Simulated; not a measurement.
# Timings for EuN: PBE and r²SCAN

The system is a crystal of composition EuN. A run at the r²SCAN+U level (2 atoms, 7×7×6 k mesh) took 25 s, on 2 threads of an Arm Neoverse N1.

Cell: 2 atoms, space group P-6m2, edges of 3.338, 3.338 and 3.258 Å, angles of 90°, 90° and 120°, 15.72 Å³ per atom. Single points with forces, stress and populations, run with an electronic-structure code. Settings: a 7×7×6 k mesh; spin-polarised.

| Method | Basis | Gap (eV) | Pressure (GPa) | Net moment (μB) | Wall time | Hardware | Notes |
| --- | --- | --- | --- | --- | --- | --- | --- |
| PBE+U | PAW, 420 eV | none | 7.0 | 6.00 | 5.6 s | 2 threads, Arm Neoverse V2 | U = 4 eV on Eu |
| r²SCAN+U | PAW, 500 eV | none | 5.3 | 6.00 | 25 s | 2 threads, Arm Neoverse N1 | U = 3 eV on Eu |

No cost ratio is given, since the runs differ in hardware and settings.

Starting cell: 2 atoms, space group P-6m2, edges of 3.437, 3.437 and 3.139 Å, angles of 90°, 90° and 120°, 16.05 Å³ per atom. Relaxation at fixed volume, run with an electronic-structure code. Further output: populations. Settings: plane waves to 500 eV with PAW; a 12×12×12 k mesh; spin-polarised. r²SCAN took 86 s on 2 threads of an Arm Neoverse V2. Result: no gap, net moment 6.00 μB.

The r²SCAN+U run was launched with `dft run input.yaml --threads 2 --pin off --max-ram 3072MiB --backend cpu --events-out ev --progress --plain --runs-dir out`.

Times are wall-clock times, each measured once on a shared host, where other jobs can slow it. The times of the program are those of a development build of December 2026. With spin, its times can include a search for a lower state. Results belong to these settings; their convergence is not shown here.
